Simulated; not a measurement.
# Timings for SnSi2H4: HF and r²SCAN

SnSi2H4 (SMILES [SiH][SiH]=[SnH2]) has 7 atoms, and is taken here as neutral and with spin multiplicity 1. A run at the r²SCAN-D4/def2-SVP level (82 basis functions) finished in 4.8 s, on 1 thread of an Arm Neoverse N1. Every run below took under ten seconds.

Neighbour distances: Sn–Si 2.58 Å, Si–Si 2.27 Å, Sn–H 1.87 to 1.89 Å, Si–H 1.49 to 1.50 Å. Single points, run with an electronic-structure code. Each one ran with 1 thread of an Arm Neoverse N1.

| Method | Basis | Energy (hartree) | HOMO–LUMO gap (eV) | Wall time | Notes |
| --- | --- | --- | --- | --- | --- |
| r²SCAN-D4 | def2-SVP (82 functions) | −795.39368 | 1.51 | 4.8 s | no search from other starts; core potential |
| HF | STO-3G (49 functions) | −6536.62638 | – | 1.2 s |  |

No ratio is drawn from the two times, since the runs differ in settings.

The r²SCAN-D4/def2-SVP run was launched with `dft run input.yaml --threads 1 --pin off --max-ram 2610MiB --events-out events.jsonl --progress --plain --runs-dir runs`.

Each time is the wall time of a single run on a host shared with other jobs, which makes it rough. The program was a development build of December 2026, and later builds may differ in speed. Unless noted, its times include a search for a lower state from other starts. Results belong to these settings; their convergence is not shown here.
